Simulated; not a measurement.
# The cost of calculations on Mn3

Mn3 has 3 atoms, and is taken here with a charge of +1 and with spin multiplicity 9, which need not be its ground state. A run at the RPA@PBE/def2-TZVP level (135 basis functions) took 4.6 s, on 4 threads of an Arm Neoverse V2, building on an earlier run. Every run below took under a minute.

Neighbour distances: Mn–Mn 2.28 to 3.02 Å. Single points, computed with an electronic-structure code. Settings: def2-TZVP (135 functions); unrestricted; no search from other starts; started from an earlier run. Each run used 4 threads of an Arm Neoverse V2.

| Method | Energy (hartree) | Correlation energy (hartree) | Wall time | Notes |
| --- | --- | --- | --- | --- |
| LDA | −3445.65652 | – | 1.6 s |  |
| PBE-D4 | −3452.02920 | – | 3.1 s |  |
| r²SCAN-D4 | −3452.65850 | – | 16 s |  |
| B3LYP-D4 | −3452.77590 | – | 7.0 s |  |
| HSE06-D4 | −3452.03230 | – | 7.0 s |  |
| ωB97M-V | −3452.46188 | – | 19 s |  |
| RPA@PBE | −3450.74029 | −1.96780 | 4.6 s | 15 frozen orbitals |

No ratio to PBE-D4 is drawn for the higher levels, because of a start from an earlier run. ⟨S²⟩ of the unrestricted determinant reaches 23.21, against 20.00 for a pure spin state.

The RPA@PBE run was launched with `dft run in.yaml --threads 4 --pin off --events-out ev --progress --plain --max-ram 3916MiB`.

Each time is the wall time of a single run on a host shared with other jobs, which makes it rough. The times of the program are those of a development build of December 2026. The results hold for the settings shown, and need not be converged.
